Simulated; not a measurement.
# The cost of calculations on CaMg3Si4O12

The system is a crystal of composition CaMg3Si4O12. A run at the r²SCAN level (20 atoms, 3×3×4 k mesh) took 32 s, on 1 thread of an AMD EPYC 9R45 (Zen 5). Every run below took under a minute.

Cell: 20 atoms, space group C2, edges of 6.680, 6.680 and 5.317 Å, angles of 103°, 103° and 84.6°, 11.25 Å³ per atom. Single points with forces, stress, populations and field gradients, computed with an electronic-structure code. Settings: a 3×3×4 k mesh; no spin polarisation. Each one ran with 1 thread of an AMD EPYC 9R45 (Zen 5).
- PBE (plane waves to 420 eV with PAW): 17 s; gap 4.72 eV, pressure −0.2 GPa, largest force 0.150 eV/Å
- r²SCAN (plane waves to 500 eV with PAW): 32 s; gap 5.41 eV, pressure −5.6 GPa, largest force 0.495 eV/Å

No cost ratio is given, since the runs differ in settings.

The r²SCAN run was launched with `dft run input.yaml --threads 1 --pin off --max-ram 2560MiB --backend cpu --events-out ev --progress --plain --runs-dir out`.

Each time is the wall time of a single run on a host shared with other jobs, which makes it rough. The program was a development build of December 2026, and later builds may differ in speed. Gaps are read on the k mesh, which can miss the band edges. Results belong to these settings; their convergence is not shown here.
